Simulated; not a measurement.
# How long does PBE0 take for C16H10O4?

C16H10O4 (SMILES c1coc(-c2ccc(-c3ccc(-c4ccco4)o3)o2)c1) has 30 atoms, and is taken here as neutral and with spin multiplicity 3, which need not be its ground state. A run at the PBE0-D4/def2-TZVP level (680 basis functions) took 13 s, on one NVIDIA H100 GPU and 2 threads of an AMD EPYC 7R13 (Zen 3). Every run below took under a minute.

Neighbour distances: C–O 1.36 Å, C–C 1.37 to 1.43 Å, C–H 1.09 Å. Single points, computed with an electronic-structure code. Settings: def2-TZVP (680 functions); unrestricted; no search from other starts; density fitting. Each one ran with one NVIDIA H100 GPU and 2 threads of an AMD EPYC 7R13 (Zen 3).
- PBE-D4 (started from an earlier run): 15 s; energy −915.79218 hartree
- PBE0-D4: 13 s; energy −915.80692 hartree

No ratio is drawn from the two times, since the runs differ in settings.

The PBE0-D4 run was launched with `dft run in.yaml --threads 2 --pin off --events-out ev --progress --plain --max-ram 32768MiB --backend cuda --devices 0, --max-vram 18GiB`.

Times are wall-clock times, each measured once on a shared host, where other jobs can slow it. Other jobs may have used the GPU too. The times of the program are those of a development build of December 2026. Results belong to these settings; their convergence is not shown here.
